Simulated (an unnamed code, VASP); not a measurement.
# The cost of calculations on AlBiSe2

The system is a crystal of composition AlBiSe2. A run at the r²SCAN level (8 atoms, 5×5×5 k mesh) needed 7.2 min in VASP, with 1 MPI rank on an Intel Xeon.

Cell: 8 atoms, space group I4/mcm, edges of 6.332, 6.569 and 6.569 Å, angles of 103.4°, 118.8° and 61.2°, 26.22 Å³ per atom. Single point with forces, stress and fields on a grid, run with VASP 6.6.1. Settings: plane waves to 550 eV with PAW (Al, Bi_d, Se); a 5×5×5 k mesh; no spin polarisation. r²SCAN took 7.2 min with 1 MPI rank on an Intel Xeon. Result: no gap, pressure −1.8 GPa, largest force 0.786 eV/Å.

The forces show that the atoms are well away from equilibrium. The time of r²SCAN includes a first step with PBE, which took 2.0 min.

Another cell: 8 atoms, space group I4/mcm, edges of 6.446, 6.688 and 6.688 Å, angles of 103.4°, 118.8° and 61.2°, 27.67 Å³ per atom. Single point with forces, stress and fields on a grid, computed with the unnamed code. Settings: plane waves to 420 eV with PAW; a 4×4×4 k mesh; no spin polarisation; PBE. Result: no gap, pressure −3.1 GPa, largest force 0.731 eV/Å.

The forces show that the atoms are well away from equilibrium.

Each step of the r²SCAN run was launched with `mpirun -np 1 vasp_std > vasp.out`.

Each time is the wall time of a single run on a host shared with other jobs, which makes it rough. Results belong to these settings; their convergence is not shown here.
